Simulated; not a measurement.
# The cost of calculations on BeB31N32

The system is a supercell of composition BeB31N32. A run at the HSE06 level (64 atoms, 1×1×1 shifted k mesh) finished in 9.5 s, on one NVIDIA GB200 GPU and 8 threads of an Arm Neoverse V2. Every run below took under ten seconds.

Cell: 64 atoms, edges of 7.212 Å, angles of 90°, 5.86 Å³ per atom. Single point with forces, populations and analysis of states, run with an electronic-structure code. Settings: plane waves to 420 eV with PAW; a 1×1×1 shifted k mesh; spin-polarised; symmetry off. HSE06 took 9.5 s on one NVIDIA GB200 GPU and 8 threads of an Arm Neoverse V2. Result: gap 0.72 eV, largest force 0.287 eV/Å, net moment 1.00 μB.

At one k point in this cell, the results of HSE06 may be off.

Starting cell: 64 atoms, edges of 7.212 Å, angles of 90°, 5.86 Å³ per atom. Its atoms' positions may differ from those above. Relaxation of the atoms, computed with an electronic-structure code. Further output: populations. Settings: plane waves to 420 eV with PAW; a 1×1×1 shifted k mesh; spin-polarised; symmetry off. PBEsol took 4.0 s on one NVIDIA GB200 GPU and 8 threads of an Arm Neoverse V2. Result: gap 0.14 eV, net moment 1.00 μB.

The HSE06 run was launched with `dft run in.yaml --threads 8 --pin off --max-ram 118750MiB --runs-dir r --events-out ev --progress --plain --backend cuda --devices 0, --max-vram 170GiB`.

Times are wall-clock times, each measured once on a host shared with other jobs, which makes it rough. Other jobs may have used the GPU too. The times of the program are those of a development build of December 2026. With spin, its times can include a search for a lower state. Gaps lie between the cell's highest filled and lowest empty level on the k mesh. The 1×1×1 mesh is coarse, and a denser one would cost more. Results belong to these settings; their convergence is not shown here.
